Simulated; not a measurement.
# GaAl2H: results and run times by method

GaAl2H has 4 atoms, and is taken here as neutral and with spin multiplicity 1. A run at the CCSDTQ/cc-pVDZ level (68 basis functions) needed 14 s, on one NVIDIA H100 GPU and 2 threads of an AMD EPYC 7R13 (Zen 3). Every run below took under five minutes.

Neighbour distances: Ga–Al 2.37 to 2.54 Å, Al–Al 2.56 Å, Al–H 1.60 Å. Single points, run with an electronic-structure code.

| Method | Basis | Energy (hartree) | Correlation energy (hartree) | Dipole (D) | Wall time | Hardware | Notes |
| --- | --- | --- | --- | --- | --- | --- | --- |
| PBE | cc-pVTZ (125 functions) | −2409.75675 | – | – | 32 s | 1 thread, AMD EPYC 7R13 (Zen 3) | unrestricted |
| r²SCAN | cc-pVTZ (125 functions) | −2410.24872 | – | 0.29 | 94 s | 1 thread, AMD EPYC 7R13 (Zen 3) | unrestricted; also forces |
| HF | cc-pVTZ (125 functions) | −2407.65764 | – | – | 52 s | 1 thread, AMD EPYC 7R13 (Zen 3) | unrestricted |
| B3LYP | cc-pVTZ (125 functions) | −2410.40297 | – | – | 37 s | 1 thread, AMD EPYC 7R13 (Zen 3) | unrestricted |
| r²SCAN0 | cc-pVTZ (125 functions) | −2410.21063 | – | – | 96 s | 1 thread, AMD EPYC 7R13 (Zen 3) | unrestricted |
| ωB97M-V | cc-pVTZ (125 functions) | −2410.17020 | – | 0.37 | 66 s | 1 thread, AMD EPYC 7R13 (Zen 3) | unrestricted; also forces |
| B2PLYP | cc-pVTZ (125 functions) | −2409.66152 | – | – | 51 s | 1 thread, AMD EPYC 7R13 (Zen 3) | 24 frozen orbitals; unrestricted |
| RPA@PBE | cc-pVTZ (125 functions) | −2408.01992 | −0.41120 | – | 38 s | 1 thread, AMD EPYC 7R13 (Zen 3) | 24 frozen orbitals; unrestricted |
| CCSD(T) | cc-pVTZ (125 functions) | −2407.90501 | −0.26156 | – | 27 s | 1 thread, AMD EPYC 7R13 (Zen 3) | 24 frozen orbitals; also forces |
| CCSDT(Q) | cc-pVTZ (125 functions) | −2407.90840 | −0.26495 | – | 10 s | 1 × NVIDIA H100 + 2 threads, AMD EPYC 7R13 (Zen 3) | 24 frozen orbitals |
| CCSDTQ | cc-pVDZ (68 functions) | −2407.79213 | −0.23369 | – | 14 s | 1 × NVIDIA H100 + 2 threads, AMD EPYC 7R13 (Zen 3) | 24 frozen orbitals |

No ratio to PBE/cc-pVTZ is drawn for the higher levels, because of different hardware or settings or searches for a lower state. ⟨S²⟩ of the unrestricted determinant reaches 1.16, against 0.00 for a pure spin state. CCSDT(Q)/cc-pVTZ lies 3.39 millihartree below CCSD(T)/cc-pVTZ.

The CCSDTQ/cc-pVDZ run was launched with `dft run in.yaml --threads 2 --pin off --events-out ev --progress --plain --max-ram 24576MiB --backend cuda --devices 0, --max-vram 18GiB`.

Times are wall-clock times, each measured once on a host shared with other jobs, which makes it rough. Other jobs may have used the GPU too. The times of the program are those of a development build of December 2026. Unless noted, its times include a search for a lower state from other starts. Results belong to these settings; their convergence is not shown here.
